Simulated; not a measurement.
# C3H9MoNOS2: results and run times by method

C3H9MoNOS2 has 17 atoms, and is taken here with a charge of +1 and with spin multiplicity 2. A run at the CCSD(T)/def2-TZVPP level (421 basis functions) needed 7.1 min, on one NVIDIA H100 GPU and 4 threads of an AMD EPYC 7R13 (Zen 3). Every run below took under ten minutes.

Neighbour distances include: Mo–S 2.11 Å, Mo–O 1.86 Å, Mo–N 1.91 Å, C–O 1.41 Å. Single points, run with an electronic-structure code. Settings: unrestricted; core potential. Each run used one NVIDIA H100 GPU and 4 threads of an AMD EPYC 7R13 (Zen 3).

| Method | Basis | Energy (hartree) | Correlation energy (hartree) | Wall time | Notes |
| --- | --- | --- | --- | --- | --- |
| PBE-D4 | def2-TZVPP (421 functions) | −1113.69887 | – | 9.5 s |  |
| r²SCAN-D4 | def2-TZVPP (421 functions) | −1114.13878 | – | 19 s |  |
| B3LYP-D4 | def2-TZVPP (421 functions) | −1114.36332 | – | 13 s |  |
| PBE0-D4 | def2-TZVPP (421 functions) | −1113.69860 | – | 14 s |  |
| ωB97M-V | def2-TZVPP (421 functions) | −1113.99431 | – | 15 s |  |
| B2PLYP | def2-TZVPP (421 functions) | −1113.73931 | – | 28 s | 15 frozen orbitals |
| MP2 | def2-QZVPP (776 functions) | −1112.63763 | −1.93614 | 2.6 min | 15 frozen orbitals |
| CCSD(T) | def2-TZVPP (421 functions) | −1112.64517 | −1.98273 | 7.1 min | 15 frozen orbitals |

No ratio to PBE-D4/def2-TZVPP is drawn for the higher levels, because of different settings or searches for a lower state. ⟨S²⟩ of the unrestricted determinant reaches 1.95, against 0.75 for a pure spin state. The T1 diagnostic reaches 0.063, so coupled cluster is less dependable here than usual.

The CCSD(T)/def2-TZVPP run was launched with `dft run in.yaml --threads 4 --pin off --events-out ev --progress --plain --max-ram 41984MiB --backend cuda --devices 0, --max-vram 37GiB`.

Each time is the wall time of a single run on a shared host, where other jobs can slow it. Other jobs may have used the GPU too. The program was a development build of December 2026, and later builds may differ in speed. Unless noted, its times include a search for a lower state from other starts. Results belong to these settings; their convergence is not shown here.
